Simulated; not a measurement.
# What HF and r²SCAN cost for Si2H3O2Cl

Si2H3O2Cl (SMILES O[Si](Cl)O[SiH2+]) has 8 atoms, and is taken here with a charge of +1 and with spin multiplicity 2. A run at the r²SCAN-D4/def2-SVP level (97 basis functions) finished in 2.3 s, on 2 threads of an Intel Xeon Platinum 8375C (Ice Lake). Every run below took under ten seconds.

Neighbour distances: Si–Cl 1.95 Å, Si–O 1.59 to 1.66 Å, Si–H 1.44 Å, O–H 0.96 Å. Single points, run with an electronic-structure code. Settings: unrestricted. Each one ran with 2 threads of an Intel Xeon Platinum 8375C (Ice Lake).
- r²SCAN-D4 (def2-SVP, 97 functions; no search from other starts): 2.3 s; energy −1190.64643 hartree
- HF (STO-3G, 40 functions): 0.61 s; energy −1175.06431 hartree

No cost ratio is given, since the runs differ in settings.

The r²SCAN-D4/def2-SVP run was launched with `dft run input.yaml --threads 2 --pin off --max-ram 4350MiB --events-out events.jsonl --progress --plain --runs-dir runs`.

Each time is the wall time of a single run on a host shared with other jobs, which makes it rough. The times of the program are those of a development build of December 2026. Unless noted, its times include a search for a lower state from other starts. The results hold for the settings shown, and need not be converged.
